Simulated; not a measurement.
# Timings for Si2H6SO: PBE, CCSD(T) and more

Si2H6SO has 10 atoms, and is taken here with a charge of +1 and with spin multiplicity 2. A run at the CCSD(T)/cc-pVDZ level (98 basis functions) finished in 62 s, on 1 thread of an Intel Xeon 6975P-C (Granite Rapids). Every run below took under five minutes.

Neighbour distances: Si–S 2.13 to 2.14 Å, Si–O 1.64 Å, Si–H 1.48 Å, O–H 0.96 Å. Single points, computed with an electronic-structure code. Settings: cc-pVDZ (98 functions); unrestricted. Each run used 1 thread of an Intel Xeon 6975P-C (Granite Rapids).

| Method | Energy (hartree) | Correlation energy (hartree) | Wall time | Notes |
| --- | --- | --- | --- | --- |
| BLYP | −1055.70097 | – | 11 s |  |
| PBE | −1055.17562 | – | 11 s |  |
| r²SCAN | −1055.61801 | – | 22 s |  |
| HF | −1053.51837 | – | 7.5 s |  |
| B3LYP | −1055.79169 | – | 17 s |  |
| PBE0 | −1055.26776 | – | 17 s |  |
| MP2 | −1054.01102 | −0.49264 | 5.7 s | 16 frozen orbitals |
| CCSD(T) | −1054.08593 | −0.56756 | 62 s | 16 frozen orbitals |

No ratio to PBE is drawn for the higher levels, because of different settings or searches for a lower state. MP2 gives 87 % of the correlation energy of CCSD(T).

The CCSD(T) run was launched with `dft run molecule.yaml --threads 1 --pin off --max-ram 2610MiB --events-out events.jsonl --progress --plain --runs-dir runs`.

Each time is the wall time of a single run on a host shared with other jobs, which makes it rough. The program was a development build of December 2026, and later builds may differ in speed. Unless noted, its times include a search for a lower state from other starts. The results hold for the settings shown, and need not be converged.
